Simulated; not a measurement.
# Timings for C4H5NS: r²SCAN, CCSD(T) and more

C4H5NS (SMILES N#CC1(S)CC1) has 11 atoms, and is taken here as neutral and with spin multiplicity 1. A run at the CCSD(T)/def2-SVP level (113 basis functions) took 12 s, on 2 threads of an Arm Neoverse V2. Every run below took under a minute.

Neighbour distances include: C–S 1.80 Å, C–N 1.16 Å, C–C 1.44 to 1.52 Å, S–H 1.35 Å. Single points, computed with an electronic-structure code. Each one ran with 2 threads of an Arm Neoverse V2.
- MP2 (def2-TZVPP, 267 functions; 10 frozen orbitals): 7.2 s; energy −607.41455 hartree, correlation energy −1.01000 hartree
- CCSD(T) (def2-SVP, 113 functions; 10 frozen orbitals): 12 s; energy −606.93119 hartree, correlation energy −0.89859 hartree

No cost ratio is given, since the runs differ in settings.

Another geometry was used too. Neighbour distances include: C–S 1.82 Å, C–N 1.14 Å, C–C 1.42 to 1.51 Å, S–H 1.33 Å. Single point, run with an electronic-structure code. Settings: def2-SVP (113 functions); no search from other starts. r²SCAN-D4 took 2.2 s on 2 threads of an Arm Neoverse V2. Result: energy −607.89128 hartree, HOMO–LUMO gap 5.41 eV.

The CCSD(T)/def2-SVP run was launched with `dft run input.yaml --threads 2 --pin off --max-ram 5220MiB --events-out events.jsonl --progress --plain --runs-dir runs`.

Times are wall-clock times, each measured once on a shared host, where other jobs can slow it. The times of the program are those of a development build of December 2026. Unless noted, its times include a search for a lower state from other starts. The results hold for the settings shown, and need not be converged.
